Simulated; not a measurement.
# How long does PBE0 take for C9H22O3Si?

C9H22O3Si (SMILES CCCCCC[Si](OC)(OC)OC) has 35 atoms, and is taken here as neutral and with spin multiplicity 3, which need not be its ground state. A run at the PBE0-D4/def2-SVP level (296 basis functions) finished in 2.5 min, on 4 threads of an Arm Neoverse V1. Every run below took under five minutes.

Neighbour distances include: Si–O 1.67 to 1.68 Å, Si–C 1.87 Å, C–O 1.41 to 1.42 Å, C–C 1.53 to 1.54 Å. Single points, run with an electronic-structure code. Settings: def2-SVP (296 functions); unrestricted; no search from other starts. Each one ran with 4 threads of an Arm Neoverse V1.
- PBE-D4 (started from an earlier run): 25 s; energy −869.84534 hartree
- PBE0-D4: 2.5 min; energy −869.91099 hartree

No ratio is drawn from the two times, since the runs differ in settings.

The PBE0-D4 run was launched with `dft run in.yaml --threads 4 --pin off --events-out ev --progress --plain --max-ram 6963MiB`.

Each time is the wall time of a single run on a host shared with other jobs, which makes it rough. The times of the program are those of a development build of December 2026. The results hold for the settings shown, and need not be converged.
